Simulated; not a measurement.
# Si48PH19 at 4 levels of theory: results, times and hardware

The system is a slab of composition Si48PH19. A run at the HSE06-D3(BJ) level (68 atoms, 1×1×1 k mesh) finished in 14 s, on one NVIDIA H100 GPU and 4 threads of an AMD EPYC 7R13 (Zen 3). Every run below took under a minute.

Cell: 68 atoms, edges of 10.862, 10.862 and 23.428 Å, angles of 90°. Single points, run with an electronic-structure code. Settings: a 1×1×1 k mesh; no spin polarisation. Hardware for each run: one NVIDIA H100 GPU and 4 threads of an AMD EPYC 7R13 (Zen 3).

| Method | Basis | Gap (eV) | Largest force (eV/Å) | Wall time | Notes |
| --- | --- | --- | --- | --- | --- |
| PBE-D3(BJ) | PAW, 420 eV | 0.52 | 0.304 | 2.4 s | also forces |
| revPBE-D3(BJ) | PAW, 420 eV | 0.53 | 0.309 | 2.0 s | also forces |
| r²SCAN+rVV10 | PAW, 500 eV | 0.62 | 0.463 | 12 s | also forces |
| HSE06-D3(BJ) | PAW, 420 eV | 0.96 | – | 14 s |  |

No ratio to PBE-D3(BJ) is drawn for r²SCAN+rVV10 or HSE06-D3(BJ), since the runs differ in settings. The gap is 0.44 eV wider with HSE06-D3(BJ) than with PBE-D3(BJ).

Times are wall-clock times, each measured once on a host shared with other jobs, which makes it rough. Other jobs may have used the GPU too. The program was a development build of December 2026, and later builds may differ in speed. Gaps lie between the cell's highest filled and lowest empty level on the k mesh. The results hold for the settings shown, and need not be converged.
